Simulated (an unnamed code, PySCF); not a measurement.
C4H4S2: results and run times by method

C4H4S2 (SMILES S=C1CC=CS1) has 10 atoms, and is taken here as neutral and with spin multiplicity 1. A run at the CCSD(T)/def2-SVP level (112 basis functions) took 12 s in the unnamed code, on 2 threads of an Arm Neoverse V1.

Neighbour distances: C–S 1.63 to 1.77 Å, C–C 1.34 to 1.52 Å, C–H 1.09 to 1.10 Å. Single points, computed with the unnamed code. Hardware for each run: 2 threads of an Arm Neoverse V1.

Method   Basis                       Energy (hartree)  Correlation energy (hartree)  Wall time  Notes
MP2      def2-TZVPP (264 functions)  −949.88329        −0.97970                      9.6 s      14 frozen orbitals
CCSD(T)  def2-SVP (112 functions)    −949.32291        −0.86921                      12 s       14 frozen orbitals

No cost ratio is given, since the runs differ in settings.

Another geometry was used too. Neighbour distances: C–S 1.63 to 1.76 Å, C–C 1.34 to 1.51 Å, C–H 1.09 to 1.10 Å. NMR calculation, run with PySCF 2.14.0 (with in-house routines). Settings: pcSseg-1 (136 functions); density fitting; PBE0. Result: mean C shielding 38.1 ppm, mean H shielding 26.17 ppm, HOMO–LUMO gap 4.43 eV.

Another geometry was used too. Neighbour distances: C–S 1.62 to 1.76 Å, C–C 1.33 to 1.50 Å, C–H 1.07 to 1.09 Å. Single point, computed with the unnamed code. Settings: def2-SVP (112 functions); no search from other starts. r²SCAN-D4 took 2.6 s on 2 threads of an Arm Neoverse V1. Result: energy −950.68396 hartree.

The CCSD(T)/def2-SVP run was launched with:
    dft run input.yaml --threads 2 --pin off --max-ram 4350MiB --events-out events.jsonl --progress --plain --runs-dir runs

Times are wall-clock times, each measured once on a shared host, where other jobs can slow it. The times of the unnamed code are those of a development build of December 2026. Unless noted, its times include a search for a lower state from other starts. Results belong to these settings; their convergence is not shown here.
